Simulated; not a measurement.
What PBE and CCSD(T) cost for CdH2SO

CdH2SO has 5 atoms, and is taken here as neutral and with spin multiplicity 1. A run at the CCSD(T)/def2-TZVPP level (157 basis functions) finished in 66 s, on 2 threads of an Arm Neoverse V2. Every run below took under five minutes.

Neighbour distances: Cd–S 2.21 Å, Cd–O 2.29 Å, O–H 0.96 Å. Single points, run with an electronic-structure code. Settings: def2-TZVPP (157 functions); core potential. Hardware for each run: 2 threads of an Arm Neoverse V2.

Method     Energy (hartree)  Correlation energy (hartree)  HOMO–LUMO gap (eV)  Wall time  Notes
PBE-D4     −642.18211        –                             –                   2.4 s
r²SCAN-D4  −642.41767        –                             –                   4.1 s
B3LYP-D4   −642.50549        –                             –                   2.4 s
PBE0-D4    −642.19766        –                             2.98                2.2 s
ωB97M-V    −642.30893        –                             –                   8.0 s
CCSD(T)    −641.61982        −1.16742                      –                   66 s       6 frozen orbitals

On like hardware and at like settings, r²SCAN-D4 took about 1.7 times as long as PBE-D4, ωB97M-V about 3.4 times and CCSD(T) about 28 times.

The CCSD(T) run was launched with:
    dft run in.yaml --threads 2 --pin off --events-out ev --progress --plain --max-ram 4352MiB

Times are wall-clock times, each measured once on a shared host, where other jobs can slow it. The times of the program are those of a development build of December 2026. Unless noted, its times include a search for a lower state from other starts. The results hold for the settings shown, and need not be converged.
